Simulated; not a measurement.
# How long does r²SCAN take for ReInSb2Te?

The system is a crystal of composition ReInSb2Te. A run at the r²SCAN level (5 atoms, 12×12×4 k mesh) finished in 63 s, on 1 thread of an Intel Xeon Platinum 8259CL (Cascade Lake). Every run below took under five minutes.

Cell: 5 atoms, space group P3m1, edges of 3.393, 3.393 and 14.086 Å, angles of 90°, 90° and 120°, 28.09 Å³ per atom. Single points with forces and stress, computed with an electronic-structure code. Settings: a 12×12×4 k mesh; no spin polarisation. Each one ran with 1 thread of an Intel Xeon Platinum 8259CL (Cascade Lake).
- PBE (plane waves to 420 eV with PAW; also bands on a path, DOS, Bader charges, populations and fields on a grid): 2.7 min; no gap, pressure 0.0 GPa, largest force 0.001 eV/Å
- r²SCAN (plane waves to 500 eV with PAW): 63 s; no gap, pressure −1.3 GPa, largest force 0.407 eV/Å

No ratio is drawn from the two times, since the runs differ in settings.

The r²SCAN run was launched with `dft run input.yaml --threads 1 --pin off --max-ram 2560MiB --backend cpu --events-out ev --progress --plain --runs-dir out`.

Each time is the wall time of a single run on a host shared with other jobs, which makes it rough. The program was a development build of December 2026, and later builds may differ in speed. The results hold for the settings shown, and need not be converged.
